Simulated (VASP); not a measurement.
# Timings for NaAl2O3: PBE and r²SCAN

The system is a crystal of composition NaAl2O3. A run at the r²SCAN level (12 atoms, 6×6×6 k mesh) needed 20 min in VASP, with 1 MPI rank on an AMD EPYC (Zen 5).

Cell: 12 atoms, space group Cmc2_1, edges of 5.681, 5.681 and 5.055 Å, angles of 90°, 90° and 61.8°, 11.98 Å³ per atom. Single points with forces and stress, computed with VASP 6.6.1. Settings: a 6×6×6 k mesh; no spin polarisation.
- PBE (plane waves to 600 eV with PAW (Al, Na_pv, O)): 7.8 min with 1 MPI rank on an AMD EPYC (Zen 3); no gap, pressure −0.2 GPa, largest force 0.021 eV/Å
- r²SCAN (plane waves to 660 eV with PAW (Al, Na_pv, O); also fields on a grid): 20 min with 1 MPI rank on an AMD EPYC (Zen 5); no gap, pressure −5.1 GPa, largest force 0.083 eV/Å

No cost ratio is given, since the runs differ in hardware and settings. The time of r²SCAN includes a first step with PBE, which took 5.3 min.

Each step of the r²SCAN run was launched with `mpirun -np 1 vasp_std > vasp.out`.

Each time is the wall time of a single run on a shared host, where other jobs can slow it. The results hold for the settings shown, and need not be converged.
